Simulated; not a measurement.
# What PBE and r²SCAN cost for Fe3N2

The system is a crystal of composition Fe3N2. A run at the r²SCAN level (5 atoms, 12×12×6 k mesh) took 2.6 min, on 1 thread of an Arm Neoverse V1.

Cell: 5 atoms, space group P-3m1, edges of 2.928, 2.928 and 6.282 Å, angles of 90°, 90° and 120°, 9.33 Å³ per atom. Single points with forces, stress and populations, computed with an electronic-structure code. Settings: a 12×12×6 k mesh; spin-polarised. Hardware for each run: 1 thread of an Arm Neoverse V1.

| Method | Basis | Gap (eV) | Pressure (GPa) | Largest force (eV/Å) | Net moment (μB) | Wall time | Notes |
| --- | --- | --- | --- | --- | --- | --- | --- |
| PBE | PAW, 420 eV | none | 0.0 | 0.001 | 3.18 | 2.1 min | also bands on a path, DOS and Bader charges |
| r²SCAN | PAW, 500 eV | none | −2.2 | 0.621 | 3.95 | 2.6 min |  |

No cost ratio is given, since the runs differ in settings.

The r²SCAN run was launched with `dft run input.yaml --threads 1 --pin off --max-ram 2560MiB --backend cpu --events-out ev --progress --plain --runs-dir out`.

Times are wall-clock times, each measured once on a shared host, where other jobs can slow it. The program was a development build of December 2026, and later builds may differ in speed. With spin, its times can include a search for a lower state. Some runs may not have reached the lowest state. The results hold for the settings shown, and need not be converged.
